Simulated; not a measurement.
# How long does r²SCAN take for CH4GaS?

CH4GaS has 7 atoms, and is taken here as neutral and with spin multiplicity 2. A run at the r²SCAN-D4/def2-SVP level (84 basis functions) took 2.3 s, on 2 threads of an Arm Neoverse V2. Every run below took under ten seconds.

Neighbour distances: Ga–S 2.38 Å, C–S 1.82 Å, C–H 1.09 to 1.10 Å. No bond of normal length joins CH3GaS and H, which come within 1.94 Å. Single points, computed with an electronic-structure code. Settings: unrestricted. Each run used 2 threads of an Arm Neoverse V2.
- r²SCAN-D4 (def2-SVP, 84 functions; no search from other starts): 2.3 s; energy −2363.06420 hartree
- HF (STO-3G, 36 functions): 2.0 s; energy −2333.85815 hartree

No ratio is drawn from the two times, since the runs differ in settings. ⟨S²⟩ of the unrestricted determinant reaches 1.00, against 0.75 for a pure spin state.

The r²SCAN-D4/def2-SVP run was launched with `dft run input.yaml --threads 2 --pin off --max-ram 4350MiB --events-out events.jsonl --progress --plain --runs-dir runs`.

Each time is the wall time of a single run on a host shared with other jobs, which makes it rough. The program was a development build of December 2026, and later builds may differ in speed. Unless noted, its times include a search for a lower state from other starts. Results belong to these settings; their convergence is not shown here.
